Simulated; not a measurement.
# Timings for C5H7NSi: r²SCAN, CCSD(T) and more

C5H7NSi (SMILES C#C[Si](C)(C)C#N) has 14 atoms, and is taken here as neutral and with spin multiplicity 1. A run at the CCSD(T)/def2-SVP level (137 basis functions) took 28 s, on 2 threads of an Arm Neoverse V2.

Neighbour distances: Si–C 1.84 to 1.88 Å, C–N 1.16 Å, C–C 1.22 Å, C–H 1.08 to 1.10 Å. Single points, computed with an electronic-structure code. Each one ran with 2 threads of an Arm Neoverse V2.
- MP2 (def2-TZVPP, 326 functions; 11 frozen orbitals): 11 s; energy −537.99138 hartree, correlation energy −1.10393 hartree
- CCSD(T) (def2-SVP, 137 functions; 11 frozen orbitals): 28 s; energy −537.49567 hartree, correlation energy −0.99700 hartree

No ratio is drawn from the two times, since the runs differ in settings.

Another geometry was used too. Neighbour distances: Si–C 1.85 to 1.90 Å, C–N 1.15 Å, C–C 1.20 Å, C–H 1.05 to 1.09 Å. Single point, run with an electronic-structure code. Settings: def2-SVP (137 functions); no search from other starts. r²SCAN-D4 took 2.5 s on 2 threads of an Arm Neoverse V2. Result: energy −538.49055 hartree, HOMO–LUMO gap 6.28 eV.

The CCSD(T)/def2-SVP run was launched with `dft run input.yaml --threads 2 --pin off --max-ram 5220MiB --events-out events.jsonl --progress --plain --runs-dir runs`.

Times are wall-clock times, each measured once on a host shared with other jobs, which makes it rough. The program was a development build of December 2026, and later builds may differ in speed. Unless noted, its times include a search for a lower state from other starts. Results belong to these settings; their convergence is not shown here.
